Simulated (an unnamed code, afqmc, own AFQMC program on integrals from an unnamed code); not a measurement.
The cost of calculations on HfO

HfO has 2 atoms, and is taken here as neutral and with spin multiplicity 3, which need not be its ground state.

Neighbour distances: Hf–O 1.74 Å. Single points, run with the unnamed code. Settings: unrestricted; core potential.

Method    Basis                       Energy (hartree)  Correlation energy (hartree)  Wall time  Hardware                                            Notes
LDA       def2-SVP (46 functions)     −122.47495        –                             2.0 s      1 thread, Arm Neoverse V1
PBE       def2-SVP (46 functions)     −123.07552        –                             4.8 s      1 thread, Arm Neoverse V1
r²SCAN    def2-SVP (46 functions)     −123.11088        –                             12 s       1 thread, Arm Neoverse V1
HF        def2-SVP (46 functions)     −122.22190        –                             0.87 s     1 thread, Arm Neoverse V1
B3LYP     def2-SVP (46 functions)     −123.13831        –                             2.4 s      1 thread, Arm Neoverse V1
PBE0      def2-SVP (46 functions)     −123.02721        –                             2.6 s      1 thread, Arm Neoverse V1
ωB97M-V   def2-SVP (46 functions)     −123.00919        –                             12 s       1 thread, Arm Neoverse V1
B2PLYP    def2-SVP (46 functions)     −122.89037        –                             3.6 s      1 thread, Arm Neoverse V1                           5 frozen orbitals
MP2       def2-SVP (46 functions)     −122.60796        −0.38606                      1.8 s      1 thread, Arm Neoverse V1                           1 frozen orbital
RPA@PBE   def2-SVP (46 functions)     −122.59729        −0.40694                      6.5 s      1 thread, Arm Neoverse V1                           5 frozen orbitals
CCSD      def2-SVP (46 functions)     −122.59645        −0.37455                      19 s       1 thread, Arm Neoverse V1                           no frozen orbitals
CCSD(T)   def2-SVP (46 functions)     −122.49276        −0.27086                      11 s       1 thread, Arm Neoverse V1                           5 frozen orbitals
CCSD(T)   def2-QZVPP (138 functions)  −122.69099        −0.35107                      34 s       1 × NVIDIA H100 + 2 threads, AMD EPYC 7R13 (Zen 3)  5 frozen orbitals
CCSDT(Q)  def2-SVP (46 functions)     −122.49418        −0.27228                      42 s       1 thread, Arm Neoverse V1                           5 frozen orbitals

No ratio to PBE/def2-SVP is drawn for the higher levels, because of different hardware or settings or searches for a lower state. CCSDT(Q)/def2-SVP lies 1.42 millihartree below CCSD(T)/def2-SVP.

Another geometry was used too. Neighbour distances: Hf–O 1.75 Å. Single point, computed with afqmc (an in-house AFQMC program). Settings: def2-TZVP (71 functions); unrestricted; 10 correlated electrons; integrals made beforehand; AFQMC/CISD (phaseless, with the CISD trial state; statistical error 0.19 millihartree). Result: energy −122.65619 hartree.

The AFQMC/CISD/def2-TZVP run was launched with:
    afqmc ham --method phaseless --trial cisd --walkers 3800 --populations 20 --least-time 60 --time-step 0.005 --steps-per-block 50 --equilibration-blocks 40 --max-blocks 4000 --target-error 0.00019 --factor-cut 1e-05 --start spin_pure --seed 6708 --release-times 0.24,0.6,1.2,2,3,4.2 --release-step 0.04 --release-every 3 --taylor-order 6

Times are wall-clock times, each measured once on a shared host, where other jobs can slow it. Other jobs may have used the GPU too. The unnamed code was a development build of December 2026, and later builds may differ in speed. Unless noted, its times include a search for a lower state from other starts. Results belong to these settings; their convergence is not shown here.
